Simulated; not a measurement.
# AlBGeH4Cl2: results and run times by method

AlBGeH4Cl2 has 9 atoms, and is taken here as neutral and with spin multiplicity 1. A run at the r²SCAN-D4/def2-SVP level (120 basis functions) finished in 2.1 s, on 2 threads of an Intel Xeon 6975P-C (Granite Rapids). Every run below took under ten seconds.

Neighbour distances include: Ge–Cl 2.15 Å, Al–Ge 2.55 Å, Al–Cl 2.02 Å, Al–B 2.08 Å. No bond of normal length joins AlBGeH3Cl2 and H, which come within 1.95 Å. Single points, computed with an electronic-structure code. Hardware for each run: 2 threads of an Intel Xeon 6975P-C (Granite Rapids).

| Method | Basis | Energy (hartree) | HOMO–LUMO gap (eV) | Wall time | Notes |
| --- | --- | --- | --- | --- | --- |
| r²SCAN-D4 | def2-SVP (120 functions) | −3266.38225 | 2.84 | 2.1 s | no search from other starts |
| HF | STO-3G (54 functions) | −3226.63654 | – | 0.38 s |  |

No ratio is drawn from the two times, since the runs differ in settings.

The r²SCAN-D4/def2-SVP run was launched with `dft run input.yaml --threads 2 --pin off --max-ram 4350MiB --events-out events.jsonl --progress --plain --runs-dir runs`.

Times are wall-clock times, each measured once on a shared host, where other jobs can slow it. The times of the program are those of a development build of December 2026. Unless noted, its times include a search for a lower state from other starts. Results belong to these settings; their convergence is not shown here.
